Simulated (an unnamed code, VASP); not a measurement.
# Si53P at 3 levels of theory: results, times and hardware

The system is a supercell of composition Si53P with a charge of +1 per cell. A run at the HSE06 level (54 atoms, 1×1×1 shifted k mesh) took 15 s in the unnamed code, on one NVIDIA H100 GPU and 4 threads of an AMD EPYC 7R13 (Zen 3).

Cell: 54 atoms, edges of 11.525 Å, angles of 60°, 20.04 Å³ per atom. Single points with forces, populations and analysis of states, run with the unnamed code. Settings: a 1×1×1 shifted k mesh; no spin polarisation; symmetry off. Each run used one NVIDIA H100 GPU and 4 threads of an AMD EPYC 7R13 (Zen 3).
- r²SCAN (plane waves to 500 eV with PAW): 7.3 s; gap 1.10 eV, largest force 0.023 eV/Å
- HSE06 (plane waves to 420 eV with PAW): 15 s; largest force 0.025 eV/Å

No cost ratio is given, since the runs differ in settings. At one k point in this cell, the results of HSE06 may be off.

Another structure of this composition: 54 atoms, edges of 11.513 Å, angles of 60°, 19.98 Å³ per atom. Single point with forces, stress and fields on a grid, computed with VASP 6.6.1. Settings: plane waves to 520 eV with PAW (P, Si); a 2×2×2 k mesh; no spin polarisation. PBE result: largest force 0.028 eV/Å.

The HSE06 run was launched with `dft run in.yaml --threads 4 --pin off --max-ram 42750MiB --runs-dir r --events-out ev --progress --plain --backend cuda --devices 0, --max-vram 37GiB`.

Each time is the wall time of a single run on a host shared with other jobs, which makes it rough. Other jobs may have used the GPU too. The unnamed code was a development build of December 2026, and later builds may differ in speed. Gaps lie between the cell's highest filled and lowest empty level on the k mesh. Results belong to these settings; their convergence is not shown here.
